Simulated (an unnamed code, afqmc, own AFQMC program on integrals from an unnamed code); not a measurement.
# The cost of calculations on AlNHCl

AlNHCl has 4 atoms, and is taken here as neutral and with spin multiplicity 1. A run at the CCSDT(Q)/cc-pVTZ level (112 basis functions) needed 25 s in the unnamed code, on one NVIDIA H100 GPU and 2 threads of an AMD EPYC 7R13 (Zen 3).

Neighbour distances: Al–Cl 2.07 Å, Al–N 1.66 Å, N–H 1.01 Å. Single points, run with the unnamed code.

| Method | Basis | Energy (hartree) | Correlation energy (hartree) | Wall time | Hardware | Notes |
| --- | --- | --- | --- | --- | --- | --- |
| BLYP | cc-pVDZ (55 functions) | −757.98550 | – | 1.3 s | 1 thread, Arm Neoverse V2 | unrestricted |
| PBE | cc-pVDZ (55 functions) | −757.60911 | – | 1.5 s | 1 thread, Arm Neoverse V2 | unrestricted |
| r²SCAN | cc-pVDZ (55 functions) | −757.91189 | – | 3.6 s | 1 thread, Arm Neoverse V2 | unrestricted |
| HF | cc-pVDZ (55 functions) | −756.45809 | – | 1.8 s | 1 thread, Arm Neoverse V2 | unrestricted |
| B3LYP | cc-pVDZ (55 functions) | −758.03039 | – | 2.0 s | 1 thread, Arm Neoverse V2 | unrestricted |
| PBE0 | cc-pVDZ (55 functions) | −757.66502 | – | 2.2 s | 1 thread, Arm Neoverse V2 | unrestricted |
| ωB97M-V | cc-pVDZ (55 functions) | −757.94235 | – | 7.5 s | 1 thread, Arm Neoverse V2 | unrestricted |
| B2PLYP | cc-pVDZ (55 functions) | −757.68410 | – | 4.8 s | 1 thread, Arm Neoverse V2 | 11 frozen orbitals; unrestricted |
| MP2 | STO-3G (24 functions) | −747.97493 | −0.07500 | 0.69 s | 1 thread, Arm Neoverse V2 | no frozen orbitals; unrestricted; also forces |
| RPA@PBE | cc-pVDZ (55 functions) | −757.01009 | −0.58355 | 2.3 s | 1 thread, Arm Neoverse V2 | 11 frozen orbitals; unrestricted |
| CCSD(T) | cc-pVDZ (55 functions) | −756.85546 | −0.39737 | 7.0 s | 1 thread, Arm Neoverse V2 | 11 frozen orbitals; unrestricted |
| CCSDT(Q) | cc-pVDZ (55 functions) | −756.86091 | −0.40281 | 3.4 min | 1 thread, Arm Neoverse V1 | 11 frozen orbitals; unrestricted |
| CCSDT(Q) | cc-pVTZ (112 functions) | −757.02783 | −0.52015 | 25 s | 1 × NVIDIA H100 + 2 threads, AMD EPYC 7R13 (Zen 3) | 11 frozen orbitals |

No ratio to PBE/cc-pVDZ is drawn for the higher levels, because of different hardware or settings or searches for a lower state. ⟨S²⟩ of the unrestricted determinant reaches 0.56, against 0.00 for a pure spin state. CCSDT(Q)/cc-pVDZ lies 5.45 millihartree below CCSD(T)/cc-pVDZ. The T1 diagnostic reaches 0.086, so coupled cluster is less dependable here than usual.

The geometry is the same as above. Single point, run with afqmc (an in-house AFQMC program). Settings: cc-pVDZ (55 functions); unrestricted; 16 correlated electrons; integrals made beforehand. AFQMC/HF (phaseless, with the HF trial state; statistical error 3.79 millihartree) result: energy −756.86723 hartree.

The CCSDT(Q)/cc-pVTZ run was launched with `dft run in.yaml --threads 2 --pin off --events-out ev --progress --plain --max-ram 16896MiB --backend cuda --devices 0, --max-vram 18GiB`.

Each time is the wall time of a single run on a shared host, where other jobs can slow it. Other jobs may have used the GPU too. The times of the unnamed code are those of a development build of December 2026. Unless noted, its times include a search for a lower state from other starts. Results belong to these settings; their convergence is not shown here.
